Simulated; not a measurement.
# Timings for C5H5Cl2OTa: PBE, PBE0 and more

C5H5Cl2OTa has 14 atoms, and is taken here with a charge of +1 and with spin multiplicity 2. A run at the PBE0-D4/def2-TZVP level (330 basis functions) needed 42 s, on 4 threads of an Arm Neoverse V1. Every run below took under a minute.

Neighbour distances include: Ta–Cl 2.34 Å, Ta–O 1.74 Å, Ta–C 2.41 to 2.62 Å, C–C 1.42 to 1.43 Å. Single points, run with an electronic-structure code. Settings: def2-TZVP (330 functions); unrestricted; no search from other starts; core potential. Hardware for each run: 4 threads of an Arm Neoverse V1.
- PBE-D4 (started from an earlier run): 17 s; energy −1245.56479 hartree
- LC-ωPBE (started from an earlier run): 46 s; energy −1245.75792 hartree
- PBE0-D4: 42 s; energy −1245.58961 hartree

No ratio to PBE-D4 is drawn for LC-ωPBE or PBE0-D4, because of different settings or a start from an earlier run.

The PBE0-D4 run was launched with `dft run in.yaml --threads 4 --pin off --events-out ev --progress --plain --max-ram 4787MiB`.

Times are wall-clock times, each measured once on a shared host, where other jobs can slow it. The times of the program are those of a development build of December 2026. The results hold for the settings shown, and need not be converged.
